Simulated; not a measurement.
# MgSiH4O2: results and run times by method

MgSiH4O2 has 8 atoms, and is taken here as neutral and with spin multiplicity 3, which need not be its ground state. A run at the PBE0/def2-TZVPD level (194 basis functions) needed 2.0 min, on 2 threads of an Intel Xeon 6975P-C (Granite Rapids). Every run below took under five minutes.

Neighbour distances: Si–O 1.64 Å, Mg–O 1.76 to 1.80 Å, Si–H 1.50 Å, O–H 0.95 Å. Single point, computed with an electronic-structure code. Settings: def2-TZVPD (194 functions); unrestricted. PBE0 took 2.0 min on 2 threads of an Intel Xeon 6975P-C (Granite Rapids). Result: energy −642.04730 hartree.

Neighbour distances: Si–O 1.64 Å, Mg–O 1.76 to 1.80 Å, Si–H 1.50 Å, O–H 0.95 Å. Single point, computed with an electronic-structure code. Settings: def2-SVP (84 functions); unrestricted; no search from other starts. r²SCAN-D4 took 3.6 s on 2 threads of an Intel Xeon 6975P-C (Granite Rapids). Result: energy −641.96439 hartree.

The PBE0/def2-TZVPD run was launched with `dft run input.yaml --threads 2 --pin off --max-ram 5220MiB --events-out events.jsonl --progress --plain --runs-dir runs`.

Times are wall-clock times, each measured once on a shared host, where other jobs can slow it. The times of the program are those of a development build of December 2026. Unless noted, its times include a search for a lower state from other starts. The results hold for the settings shown, and need not be converged.
